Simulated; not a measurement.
# Si127P at 2 levels of theory: results, times and hardware

The system is a supercell of composition Si127P with a charge of +2 per cell. A run at the r²SCAN level (128 atoms, 1×1×1 shifted k mesh) finished in 27 s, on one NVIDIA GB300 GPU and 32 threads of an Arm Neoverse V2.

Cell: 128 atoms, edges of 15.366 Å, angles of 60°, 20.04 Å³ per atom. Single point with forces, populations and analysis of states, computed with an electronic-structure code. Settings: plane waves to 500 eV with PAW; a 1×1×1 shifted k mesh; spin-polarised; symmetry off. r²SCAN took 27 s on one NVIDIA GB300 GPU and 32 threads of an Arm Neoverse V2. Result: gap 0.02 eV, largest force 0.041 eV/Å, net moment 0.49 μB.

Starting cell: 128 atoms, edges of 15.366 Å, angles of 60°, 20.04 Å³ per atom. Its atoms' positions may differ from those above. Relaxation of the atoms, computed with an electronic-structure code. Further output: populations. Settings: plane waves to 420 eV with PAW; a 1×1×1 shifted k mesh; spin-polarised; symmetry off. PBEsol took 16 s on one NVIDIA GB300 GPU and 32 threads of an Arm Neoverse V2. Result: no gap.

The r²SCAN run was launched with `dft run in.yaml --threads 32 --pin off --max-ram 171000MiB --runs-dir r --events-out ev --progress --plain --backend cuda --devices 0,`.

Times are wall-clock times, each measured once on a shared host, where other jobs can slow it. Other jobs may have used the GPU too. The times of the program are those of a development build of December 2026. With spin, its times can include a search for a lower state. Gaps lie between the cell's highest filled and lowest empty level on the k mesh. The 1×1×1 mesh is coarse, and a denser one would cost more. Some runs may not have reached the lowest state. The results hold for the settings shown, and need not be converged.
